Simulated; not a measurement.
# What HF and r²SCAN cost for CH5ClGeSi

CH5ClGeSi (SMILES C[SiH]=[GeH][Cl]) has 9 atoms, and is taken here as neutral and with spin multiplicity 1. A run at the r²SCAN-D4/def2-SVP level (107 basis functions) finished in 1.4 s, on 2 threads of an Intel Xeon 6975P-C (Granite Rapids).

Neighbour distances include: Ge–Cl 2.23 Å, Ge–Si 2.49 Å, Si–C 1.91 Å, Ge–H 1.71 Å. Single points, run with an electronic-structure code. Each one ran with 2 threads of an Intel Xeon 6975P-C (Granite Rapids).
- r²SCAN-D4 (def2-SVP, 107 functions; no search from other starts): 1.4 s; energy −2867.17984 hartree, HOMO–LUMO gap 1.97 eV
- HF (STO-3G, 46 functions): 0.22 s; energy −2832.21702 hartree

No cost ratio is given, since the runs differ in settings.

The r²SCAN-D4/def2-SVP run was launched with `dft run input.yaml --threads 2 --pin off --max-ram 4350MiB --events-out events.jsonl --progress --plain --runs-dir runs`.

Each time is the wall time of a single run on a shared host, where other jobs can slow it. The program was a development build of December 2026, and later builds may differ in speed. Unless noted, its times include a search for a lower state from other starts. Results belong to these settings; their convergence is not shown here.
